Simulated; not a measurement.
# How long does CCSD(T) take for C5H5Cl2F?

C5H5Cl2F (SMILES C=CC(Cl)=C(F)CCl) has 13 atoms, and is taken here as neutral and with spin multiplicity 1. A run at the CCSD(T)/def2-SVP level (145 basis functions) needed 33 s, on 4 threads of an Arm Neoverse V1. Every run below took under a minute.

Neighbour distances: C–Cl 1.74 to 1.82 Å, C–F 1.34 Å, C–C 1.34 to 1.47 Å, C–H 1.09 to 1.10 Å. Single points, run with an electronic-structure code. Hardware for each run: 4 threads of an Arm Neoverse V1.

| Method | Basis | Energy (hartree) | Correlation energy (hartree) | Wall time | Notes |
| --- | --- | --- | --- | --- | --- |
| MP2 | def2-TZVPP (340 functions) | −1212.20556 | −1.43019 | 11 s | 16 frozen orbitals |
| CCSD(T) | def2-SVP (145 functions) | −1211.33707 | −1.21836 | 33 s | 16 frozen orbitals |

No ratio is drawn from the two times, since the runs differ in settings.

Another geometry was used too. Neighbour distances: C–Cl 1.72 to 1.81 Å, C–F 1.35 Å, C–C 1.33 to 1.48 Å, C–H 1.08 to 1.09 Å. Single point, computed with an electronic-structure code. Settings: def2-SVP (145 functions); no search from other starts. r²SCAN-D4 took 2.0 s on 4 threads of an Arm Neoverse V1. Result: energy −1213.01486 hartree.

The CCSD(T)/def2-SVP run was launched with `dft run input.yaml --threads 4 --pin off --max-ram 7830MiB --events-out events.jsonl --progress --plain --runs-dir runs`.

Each time is the wall time of a single run on a host shared with other jobs, which makes it rough. The times of the program are those of a development build of December 2026. Unless noted, its times include a search for a lower state from other starts. Results belong to these settings; their convergence is not shown here.
